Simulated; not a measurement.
# C3H6AgN at 11 levels of theory: results, times and hardware

C3H6AgN (SMILES CC#[N+][Ag-][CH3]) has 11 atoms, and is taken here as neutral and with spin multiplicity 1. A run at the CCSD(T)/def2-TZVPP level (264 basis functions) needed 7.0 min, on 4 threads of an Arm Neoverse V2.

Neighbour distances include: Ag–N 2.12 Å, Ag–C 2.07 Å, C–N 1.15 Å, C–C 1.44 Å. Single points, run with an electronic-structure code. Settings: core potential. Each one ran with 4 threads of an Arm Neoverse V2.

| Method | Basis | Energy (hartree) | Correlation energy (hartree) | HOMO–LUMO gap (eV) | Dipole (D) | Wall time | Notes |
| --- | --- | --- | --- | --- | --- | --- | --- |
| LDA | def2-TZVPP (264 functions) | −317.91770 | – | 3.13 | – | 1.1 s |  |
| BLYP-D4 | def2-TZVPP (264 functions) | −319.64617 | – | 3.09 | – | 1.9 s |  |
| B97M-V | def2-TZVPP (264 functions) | −319.71294 | – | 3.38 | – | 9.0 s |  |
| r²SCAN-D4 | def2-TZVPP (264 functions) | −319.67647 | – | 3.40 | 8.65 | 4.6 s | also forces |
| CAM-B3LYP-D4 | def2-TZVPP (264 functions) | −319.60744 | – | 7.30 | – | 3.0 s |  |
| HSE06-D4 | def2-TZVPP (264 functions) | −319.50105 | – | 4.17 | – | 2.8 s |  |
| PBE0-D4 | def2-TZVPP (264 functions) | −319.51243 | – | 4.94 | – | 2.6 s |  |
| B2PLYP | def2-TZVPP (264 functions) | −319.49508 | – | – | – | 5.5 s | 4 frozen orbitals |
| MP2 | def2-QZVPP (496 functions) | −319.25017 | −1.53924 | – | – | 21 s | 4 frozen orbitals |
| RPA@PBE | def2-TZVPP (264 functions) | −319.70252 | −2.06529 | – | – | 7.5 s | 4 frozen orbitals |
| CCSD(T) | def2-TZVPP (264 functions) | −319.15192 | −1.45065 | – | – | 7.0 min | 4 frozen orbitals |

With matching settings and hardware, B2PLYP/def2-TZVPP took about 5.0 times as long as LDA/def2-TZVPP, RPA@PBE/def2-TZVPP about 6.8 times and CCSD(T)/def2-TZVPP about 380 times. No ratio to LDA/def2-TZVPP is drawn for r²SCAN-D4/def2-TZVPP or MP2/def2-QZVPP, since the runs differ in settings.

The CCSD(T)/def2-TZVPP run was launched with `dft run in.yaml --threads 4 --pin off --events-out ev --progress --plain --max-ram 10444MiB`.

Times are wall-clock times, each measured once on a host shared with other jobs, which makes it rough. The times of the program are those of a development build of December 2026. Unless noted, its times include a search for a lower state from other starts. The results hold for the settings shown, and need not be converged.
